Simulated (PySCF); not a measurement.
# How long does PBE0 take for C7H7O2?

C7H7O2 (SMILES CC#CC(=CC)C(=O)[O-]) has 16 atoms, and is taken here with a charge of −1 and with spin multiplicity 1. An NMR calculation at the PBE0/pcSseg-1 level (188 basis functions) finished in 23 s in PySCF, on 1 thread of an Arm Neoverse V2. Every run below took under a minute.

Neighbour distances: C–O 1.23 to 1.24 Å, C–C 1.21 to 1.59 Å, C–H 1.08 to 1.09 Å. NMR calculations, run with PySCF 2.14.0 (with in-house routines). Settings: density fitting. Each run used 1 thread of an Arm Neoverse V2.
- CAM-B3LYP (MINI, 52 functions; also field gradients): 6.5 s; mean C shielding 153.2 ppm, mean H shielding 28.39 ppm, HOMO–LUMO gap 5.38 eV
- PBE0 (pcSseg-1, 188 functions; also field gradients and a triplet excitation): 23 s; mean C shielding 93.1 ppm, mean H shielding 29.04 ppm, HOMO–LUMO gap 4.82 eV
- WP04 (pcSseg-1, 188 functions): 20 s; mean C shielding 82.0 ppm, mean H shielding 29.42 ppm, HOMO–LUMO gap 3.81 eV

No ratio to CAM-B3LYP/MINI is drawn for PBE0/pcSseg-1 or WP04/pcSseg-1, since the runs differ in settings.

Times are wall-clock times, each measured once on a shared host, where other jobs can slow it. The results hold for the settings shown, and need not be converged.
